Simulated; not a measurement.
# Timings for CH5FSi3: HF and r²SCAN

CH5FSi3 (SMILES F[SiH]1C=[SiH][SiH2]1) has 10 atoms, and is taken here as neutral and with spin multiplicity 1. A run at the r²SCAN-D4/def2-SVP level (107 basis functions) needed 2.3 s, on 2 threads of an Arm Neoverse V1. Every run below took under ten seconds.

Neighbour distances include: Si–Si 2.33 to 2.34 Å, Si–F 1.64 Å, Si–C 1.79 to 1.87 Å, Si–H 1.46 to 1.47 Å. Single points, run with an electronic-structure code. Hardware for each run: 2 threads of an Arm Neoverse V1.
- r²SCAN-D4 (def2-SVP, 107 functions; no search from other starts): 2.3 s; energy −1008.91038 hartree
- HF (STO-3G, 42 functions): 0.20 s; energy −995.08234 hartree

No cost ratio is given, since the runs differ in settings.

The r²SCAN-D4/def2-SVP run was launched with `dft run input.yaml --threads 2 --pin off --max-ram 4350MiB --events-out events.jsonl --progress --plain --runs-dir runs`.

Times are wall-clock times, each measured once on a shared host, where other jobs can slow it. The times of the program are those of a development build of December 2026. Unless noted, its times include a search for a lower state from other starts. Results belong to these settings; their convergence is not shown here.
